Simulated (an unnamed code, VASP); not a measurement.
# Timings for MoSe: PBE, PBE0 and more

The system is a crystal of composition MoSe. A run at the PBE0 level (2 atoms, 5×5×3 k mesh) finished in 24 s in the unnamed code, on one NVIDIA H100 GPU and 2 threads of an AMD EPYC 7R13 (Zen 3).

Cell: 2 atoms, space group P3m1, edges of 3.471, 3.471 and 4.373 Å, angles of 90°, 90° and 120°, 22.81 Å³ per atom. Single points with forces and stress, run with the unnamed code. Settings: plane waves to 420 eV with PAW; no spin polarisation.

| Method | k mesh | Gap (eV) | Pressure (GPa) | Largest force (eV/Å) | Wall time | Hardware | Notes |
| --- | --- | --- | --- | --- | --- | --- | --- |
| PBE | 9×9×6 | none | 69.5 | 6.164 | 4.6 s | 1 thread, Intel Xeon at 2.3 GHz | also fields on a grid |
| PBE0 | 5×5×3 | none | 65.9 | 6.546 | 24 s | 1 × NVIDIA H100 + 2 threads, AMD EPYC 7R13 (Zen 3) |  |

No ratio is drawn from the two times, since the runs differ in hardware and settings. The forces show that the atoms are well away from equilibrium.

Another cell: 2 atoms, edges of 3.471, 3.471 and 4.373 Å, angles of 90°, 90° and 120°, 22.81 Å³ per atom. Single points with forces and stress, run with VASP 6.6.1. Settings: plane waves to 520 eV with PAW (Mo_sv, Se); no spin polarisation.

| Method | k mesh | Gap (eV) | Pressure (GPa) | Largest force (eV/Å) | Hardware | Notes |
| --- | --- | --- | --- | --- | --- | --- |
| PBE | 9×9×6 | none | 69.2 | 7.583 | 1 MPI rank, AMD EPYC 7R13 (Zen 3) |  |
| r²SCAN+U | 14×14×10 | none | 70.1 | 7.344 | 1 MPI rank, Intel Xeon | U = 5.3 eV on Mo |

The forces show that the atoms are well away from equilibrium.

Each step of the r²SCAN+U run was launched with `mpirun -np 1 vasp_std > vasp.out`.

Times are wall-clock times, each measured once on a host shared with other jobs, which makes it rough. Other jobs may have used the GPU too. The times of the unnamed code are those of a development build of December 2026. The 5×5×3 mesh is coarse, and a denser one would cost more. The results hold for the settings shown, and need not be converged.
